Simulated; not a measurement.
# C2H5BN: results and run times by method

C2H5BN has 9 atoms, and is taken here with a charge of −1 and with spin multiplicity 1. A run at the CCSD(T)/def2-TZVPPD level (233 basis functions) finished in 1.9 min, on 2 threads of an Intel Xeon 6975P-C (Granite Rapids). Every run below took under five minutes.

Neighbour distances include: B–N 1.36 Å, C–C 1.56 Å, B–C 1.57 to 1.58 Å, N–H 1.02 Å. Single points, run with an electronic-structure code. Settings: def2-TZVPPD (233 functions). Each one ran with 2 threads of an Intel Xeon 6975P-C (Granite Rapids).
- PBE-D4: 1.4 s; energy −158.67054 hartree
- r²SCAN-D4: 2.1 s; energy −158.78120 hartree
- B3LYP-D4: 2.0 s; energy −158.89978 hartree
- PBE0-D4: 1.8 s; energy −158.68481 hartree, HOMO–LUMO gap 4.09 eV
- ωB97M-V: 5.5 s; energy −158.80469 hartree
- CCSD(T) (4 frozen orbitals): 1.9 min; energy −158.52659 hartree, correlation energy −0.72872 hartree

With matching settings and hardware, r²SCAN-D4 took about 1.5 times as long as PBE-D4, ωB97M-V about 3.9 times and CCSD(T) about 80 times.

The CCSD(T) run was launched with `dft run in.yaml --threads 2 --pin off --events-out ev --progress --plain --max-ram 4352MiB`.

Each time is the wall time of a single run on a host shared with other jobs, which makes it rough. The times of the program are those of a development build of December 2026. Unless noted, its times include a search for a lower state from other starts. Results belong to these settings; their convergence is not shown here.
